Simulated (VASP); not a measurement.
BeCd3Te4: results and run times by method

The system is a crystal of composition BeCd3Te4. A run at the r²SCAN level (8 atoms, 4×4×4 k mesh) finished in 6.1 min in VASP, with 1 MPI rank on an Intel Xeon (Emerald Rapids). Every run below took under ten minutes.

Cell: 8 atoms, space group P-43m, edges of 6.375 Å, angles of 90°, 32.39 Å³ per atom. Single points with forces and stress, computed with VASP 6.6.1. Settings: a 4×4×4 k mesh; no spin polarisation.

Method  Basis                     Gap (eV)  Pressure (GPa)  Largest force (eV/Å)  Wall time  Hardware                                 Notes
PBE     PAW (Be, Cd, Te), 600 eV  1.11      0.0             0.004                 1.8 min    1 MPI rank, AMD EPYC (Zen 5)
r²SCAN  PAW (Be, Cd, Te), 660 eV  1.59      −0.9            0.124                 6.1 min    1 MPI rank, Intel Xeon (Emerald Rapids)  also fields on a grid

No cost ratio is given, since the runs differ in hardware and settings. The time of r²SCAN includes a first step with PBE, which took 1.7 min.

Each step of the r²SCAN run was launched with:
    mpirun -np 1 vasp_std > vasp.out

Times are wall-clock times, each measured once on a shared host, where other jobs can slow it. Gaps are read on the k mesh, which can miss the band edges. The results hold for the settings shown, and need not be converged.
